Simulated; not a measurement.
How long does CCSDT(Q) take for TiN2?

TiN2 has 3 atoms, and is taken here as neutral and with spin multiplicity 3, which need not be its ground state. A run at the CCSDT(Q)/def2-TZVPP level (126 basis functions) needed 6.5 min, on one NVIDIA H100 GPU and 2 threads of an AMD EPYC 7R13 (Zen 3). Every run below took under ten minutes.

Neighbour distances: Ti–N 1.97 Å, N–N 1.18 Å. Single points, computed with an electronic-structure code.

Method               Basis                       Energy (hartree)  Correlation energy (hartree)  Wall time  Hardware                                            Notes
PBE                  def2-TZVPP (126 functions)  −958.60123        –                             15 s       1 × NVIDIA H100 + 2 threads, AMD EPYC 7R13 (Zen 3)  unrestricted
r²SCAN               def2-TZVPP (126 functions)  −958.84962        –                             15 s       1 × NVIDIA H100 + 2 threads, AMD EPYC 7R13 (Zen 3)  unrestricted
HF                   def2-TZVPP (126 functions)  −957.33375        –                             1.7 min    1 thread, AMD EPYC 7R13 (Zen 3)                     unrestricted
B3LYP                def2-TZVPP (126 functions)  −958.94769        –                             9.0 s      1 × NVIDIA H100 + 2 threads, AMD EPYC 7R13 (Zen 3)  unrestricted
PBE0                 def2-TZVPP (126 functions)  −958.60561        –                             8.0 s      1 × NVIDIA H100 + 2 threads, AMD EPYC 7R13 (Zen 3)  unrestricted
ωB97M-V              def2-TZVPP (126 functions)  −958.84156        –                             11 s       1 × NVIDIA H100 + 2 threads, AMD EPYC 7R13 (Zen 3)  unrestricted
B2PLYP               def2-TZVPP (126 functions)  −958.59349        –                             21 s       1 × NVIDIA H100 + 2 threads, AMD EPYC 7R13 (Zen 3)  11 frozen orbitals; unrestricted
RPA@PBE              def2-TZVPP (126 functions)  −958.01703        −0.79074                      6.5 s      1 × NVIDIA H100 + 2 threads, AMD EPYC 7R13 (Zen 3)  11 frozen orbitals; unrestricted
FIC-NEVPT4(SD)(4,5)  STO-3G (28 functions)       −947.39046        –                             4.9 s      1 thread, Arm Neoverse V1                           restricted open-shell
CCSD(T)              def2-TZVPP (126 functions)  −957.80716        −0.51536                      2.6 min    1 × NVIDIA H100 + 2 threads, AMD EPYC 7R13 (Zen 3)  11 frozen orbitals; restricted open-shell
CCSDT                STO-3G (28 functions)       −947.40211        −0.25823                      16 s       1 thread, Arm Neoverse V1                           7 frozen orbitals; unrestricted
CCSDT(Q)             def2-TZVPP (126 functions)  −957.81164        −0.51984                      6.5 min    1 × NVIDIA H100 + 2 threads, AMD EPYC 7R13 (Zen 3)  11 frozen orbitals; restricted open-shell

No ratio to PBE/def2-TZVPP is drawn for the higher levels, because of different hardware or settings or searches for a lower state. ⟨S²⟩ of the unrestricted determinant reaches 2.79, against 2.00 for a pure spin state. CCSDT(Q)/def2-TZVPP lies 4.48 millihartree below CCSD(T)/def2-TZVPP. The T1 diagnostic reaches 0.073, so coupled cluster is less dependable here than usual.

The CCSDT(Q)/def2-TZVPP run was launched with:
    dft run in.yaml --threads 2 --pin off --events-out ev --progress --plain --max-ram 24576MiB --backend cuda --devices 0, --max-vram 18GiB

Each time is the wall time of a single run on a host shared with other jobs, which makes it rough. Other jobs may have used the GPU too. The program was a development build of December 2026, and later builds may differ in speed. Unless noted, its times include a search for a lower state from other starts. The results hold for the settings shown, and need not be converged.
